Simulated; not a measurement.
# How long does HSE06 take for Al15H2O24?

The system is a supercell of composition Al15H2O24. A run at the HSE06 level (41 atoms, 1×1×1 shifted k mesh) finished in 54 s, on 8 threads of an Arm Neoverse V2, building on an earlier run.

Cell: 41 atoms, edges of 5.181, 10.361 and 10.361 Å, angles of 55.3°, 8.54 Å³ per atom. Single points with forces, computed with an electronic-structure code. Settings: a 1×1×1 shifted k mesh; spin-polarised; total moment held. Hardware for each run: 8 threads of an Arm Neoverse V2.

| Method | Basis | Gap (eV) | Largest force (eV/Å) | Net moment (μB) | Wall time | Notes |
| --- | --- | --- | --- | --- | --- | --- |
| PBE | PAW (an earlier set), 550 eV | 0.28 | 0.009 | 1.00 | 5.5 s |  |
| r²SCAN | PAW (an earlier set), 500 eV | 0.37 | 0.444 | 1.00 | 8.8 s |  |
| HSE06 | PAW (an earlier set), 420 eV | 1.22 | 0.784 | 1.00 | 54 s | started from an earlier run; also populations, field gradients and analysis of states |

No ratio to PBE is drawn for r²SCAN or HSE06, since the runs differ in settings. At one k point in this cell, the results of HSE06 may be off.

The HSE06 run was launched with `dft run input.yaml --threads 8 --pin off --max-ram 18841MiB --backend cpu --events-out ev --progress --plain --runs-dir out`.

Each time is the wall time of a single run on a host shared with other jobs, which makes it rough. The program was a development build of December 2026, and later builds may differ in speed. With spin, its times can include a search for a lower state. Gaps lie between the cell's highest filled and lowest empty level on the k mesh. The 1×1×1 mesh is coarse, and a denser one would cost more. The results hold for the settings shown, and need not be converged.
